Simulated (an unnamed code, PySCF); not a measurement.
# What PBE0 cost for Si4H10O2

Si4H10O2 (SMILES O[Si]([SiH3])([SiH3])O[SiH3]) has 16 atoms, and is taken here as neutral and with spin multiplicity 1. An NMR calculation at the PBE0/pcSseg-1 level (180 basis functions) took 22 s in PySCF, on 1 thread of an Arm Neoverse V1.

Neighbour distances: Si–Si 2.35 Å, Si–O 1.66 to 1.67 Å, Si–H 1.49 to 1.50 Å, O–H 0.96 Å. NMR calculation with field gradients, computed with PySCF 2.14.0 (with in-house routines). Settings: pcSseg-1 (180 functions); density fitting. PBE0 took 22 s on 1 thread of an Arm Neoverse V1. Result: mean H shielding 27.49 ppm, HOMO–LUMO gap 6.83 eV.

Neighbour distances at the start: Si–Si 2.22 Å, Si–O 1.68 Å, Si–H 1.46 Å, O–H 1.01 Å. Geometry optimisation, run with the unnamed code. Settings: STO-3G (56 functions), BLYP. Result: energy −1298.76092 hartree, dipole 0.93 D.

Times are wall-clock times, each measured once on a shared host, where other jobs can slow it. The unnamed code was a development build of December 2026. The results hold for the settings shown, and need not be converged.
